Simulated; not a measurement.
# B2SiH2OF at 2 levels of theory: results, times and hardware

B2SiH2OF (SMILES F[SiH]B1BO1) has 7 atoms, and is taken here as neutral and with spin multiplicity 2. A run at the r²SCAN-D4/def2-SVP level (84 basis functions) finished in 7.8 s, on 1 thread of an Arm Neoverse N1. Every run below took under ten seconds.

Neighbour distances include: Si–F 1.64 Å, B–Si 1.86 Å, B–O 1.35 to 1.45 Å, B–B 1.55 Å. Single points, computed with an electronic-structure code. Settings: unrestricted. Each one ran with 1 thread of an Arm Neoverse N1.

| Method | Basis | Energy (hartree) | Wall time | Notes |
| --- | --- | --- | --- | --- |
| r²SCAN-D4 | def2-SVP (84 functions) | −515.06130 | 7.8 s | no search from other starts |
| HF | STO-3G (31 functions) | −507.36084 | 0.53 s |  |

No cost ratio is given, since the runs differ in settings.

The r²SCAN-D4/def2-SVP run was launched with `dft run input.yaml --threads 1 --pin off --max-ram 2610MiB --events-out events.jsonl --progress --plain --runs-dir runs`.

Each time is the wall time of a single run on a shared host, where other jobs can slow it. The program was a development build of December 2026, and later builds may differ in speed. Unless noted, its times include a search for a lower state from other starts. Results belong to these settings; their convergence is not shown here.
